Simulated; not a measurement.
# How long does r²SCAN take for C2H5GeNa?

C2H5GeNa has 9 atoms, and is taken here as neutral and with spin multiplicity 1. A run at the r²SCAN-D4/def2-SVP level (100 basis functions) took 3.3 s, on 2 threads of an Intel Xeon at 2.5 GHz (Skylake/Cascade Lake).

Neighbour distances include: Na–Ge 2.77 Å, Ge–C 2.00 Å, Na–C 2.66 Å, C–C 1.21 Å. No bond of normal length joins C2H3GeNa, H and H, which come within 0.80 Å. Single points, run with an electronic-structure code. Each one ran with 2 threads of an Intel Xeon at 2.5 GHz (Skylake/Cascade Lake).

| Method | Basis | Energy (hartree) | Wall time | Notes |
| --- | --- | --- | --- | --- |
| r²SCAN-D4 | def2-SVP (100 functions) | −2317.91462 | 3.3 s | no search from other starts |
| HF | STO-3G (42 functions) | −2289.09479 | 0.51 s |  |

No ratio is drawn from the two times, since the runs differ in settings.

The r²SCAN-D4/def2-SVP run was launched with `dft run input.yaml --threads 2 --pin off --max-ram 4350MiB --events-out events.jsonl --progress --plain --runs-dir runs`.

Each time is the wall time of a single run on a host shared with other jobs, which makes it rough. The program was a development build of December 2026, and later builds may differ in speed. Unless noted, its times include a search for a lower state from other starts. Results belong to these settings; their convergence is not shown here.
